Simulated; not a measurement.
# C2H5NSi at 11 levels of theory: results, times and hardware

C2H5NSi (SMILES [SiH3]C1C=N1) has 9 atoms, and is taken here as neutral and with spin multiplicity 1. A run at the CCSD(T)/def2-TZVPP level (205 basis functions) took 51 s, on 2 threads of an Arm Neoverse V2. Every run below took under a minute.

Neighbour distances include: Si–C 1.87 Å, C–N 1.24 to 1.56 Å, C–C 1.45 Å, Si–H 1.49 Å. Single points, computed with an electronic-structure code. Each one ran with 2 threads of an Arm Neoverse V2.

| Method | Basis | Energy (hartree) | Correlation energy (hartree) | HOMO–LUMO gap (eV) | Dipole (D) | Wall time | Notes |
| --- | --- | --- | --- | --- | --- | --- | --- |
| LDA | def2-TZVPP (205 functions) | −421.07829 | – | 4.62 | – | 1.1 s |  |
| revPBE-D4 | def2-TZVPP (205 functions) | −423.35616 | – | 4.80 | – | 1.8 s |  |
| B97M-V | def2-TZVPP (205 functions) | −423.34991 | – | 5.43 | – | 8.5 s |  |
| r²SCAN-D4 | def2-TZVPP (205 functions) | −423.32458 | – | 5.23 | 2.12 | 4.3 s | also forces |
| HSE06-D4 | def2-TZVPP (205 functions) | −423.13654 | – | 6.40 | – | 2.6 s |  |
| PBE0-D4 | def2-TZVPP (205 functions) | −423.15108 | – | 7.19 | – | 2.3 s |  |
| ωB97X-V | def2-TZVPP (205 functions) | −423.34506 | – | 11.92 | – | 7.0 s |  |
| B2PLYP | def2-TZVPP (205 functions) | −423.19506 | – | – | – | 4.4 s | 8 frozen orbitals |
| MP2 | def2-QZVPP (391 functions) | −422.69774 | −0.68737 | – | – | 19 s | 8 frozen orbitals |
| RPA@PBE | def2-TZVPP (205 functions) | −423.02806 | −1.07782 | – | – | 3.9 s | 8 frozen orbitals |
| CCSD(T) | def2-TZVPP (205 functions) | −422.70423 | −0.70887 | – | – | 51 s | 8 frozen orbitals |

At the same numerical settings on the same kind of machine, B2PLYP/def2-TZVPP took about 3.8 times as long as LDA/def2-TZVPP, RPA@PBE/def2-TZVPP about 3.4 times and CCSD(T)/def2-TZVPP about 44 times. No ratio to LDA/def2-TZVPP is drawn for r²SCAN-D4/def2-TZVPP or MP2/def2-QZVPP, since the runs differ in settings.

The CCSD(T)/def2-TZVPP run was launched with `dft run in.yaml --threads 2 --pin off --events-out ev --progress --plain --max-ram 4352MiB`.

Each time is the wall time of a single run on a shared host, where other jobs can slow it. The program was a development build of December 2026, and later builds may differ in speed. Unless noted, its times include a search for a lower state from other starts. Results belong to these settings; their convergence is not shown here.
